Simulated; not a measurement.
# How long does CCSD(T) take for CHBFIn?

CHBFIn (SMILES F[C]1=[BH-][In+]1) has 5 atoms, and is taken here as neutral and with spin multiplicity 1. A run at the CCSD(T)/def2-TZVPP level (157 basis functions) needed 1.8 min, on 1 thread of an Intel Xeon at 2.5 GHz (Skylake/Cascade Lake). Every run below took under five minutes.

Neighbour distances include: In–C 2.53 Å, In–B 2.53 Å, C–F 1.30 Å, B–C 1.33 Å. Single points, run with an electronic-structure code. Settings: core potential. Hardware for each run: 1 thread of an Intel Xeon at 2.5 GHz (Skylake/Cascade Lake).
- PBE0 (def2-TZVPD, 179 functions; also forces): 15 s; energy −353.34839 hartree, HOMO–LUMO gap 4.00 eV, dipole 2.66 D
- CCSD(T) (def2-TZVPP, 157 functions; 7 frozen orbitals): 1.8 min; energy −352.57181 hartree, correlation energy −0.81080 hartree

No cost ratio is given, since the runs differ in settings.

The CCSD(T)/def2-TZVPP run was launched with `dft run input.yaml --threads 1 --pin off --max-ram 2610MiB --events-out events.jsonl --progress --plain --runs-dir runs`.

Each time is the wall time of a single run on a host shared with other jobs, which makes it rough. The program was a development build of December 2026, and later builds may differ in speed. Unless noted, its times include a search for a lower state from other starts. Results belong to these settings; their convergence is not shown here.
